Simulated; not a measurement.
# CAlOSi at 2 levels of theory: results, times and hardware

CAlOSi (SMILES [O-][Al+][C]#[Si]) has 4 atoms, and is taken here as neutral and with spin multiplicity 2. A run at the r²SCAN-D4/def2-SVP level (64 basis functions) finished in 26 s, on 1 thread of an Arm Neoverse V1.

Neighbour distances: Al–O 1.58 Å, Si–C 1.76 Å, Al–C 1.91 Å. Single points, run with an electronic-structure code. Settings: unrestricted. Hardware for each run: 1 thread of an Arm Neoverse V1.
- r²SCAN-D4 (def2-SVP, 64 functions; no search from other starts): 26 s; energy −644.74524 hartree
- HF (STO-3G, 28 functions): 2.7 s; energy −635.64810 hartree

No cost ratio is given, since the runs differ in settings. ⟨S²⟩ of the unrestricted determinant reaches 1.45, against 0.75 for a pure spin state.

The r²SCAN-D4/def2-SVP run was launched with `dft run input.yaml --threads 1 --pin off --max-ram 2610MiB --events-out events.jsonl --progress --plain --runs-dir runs`.

Times are wall-clock times, each measured once on a host shared with other jobs, which makes it rough. The times of the program are those of a development build of December 2026. Unless noted, its times include a search for a lower state from other starts. Results belong to these settings; their convergence is not shown here.
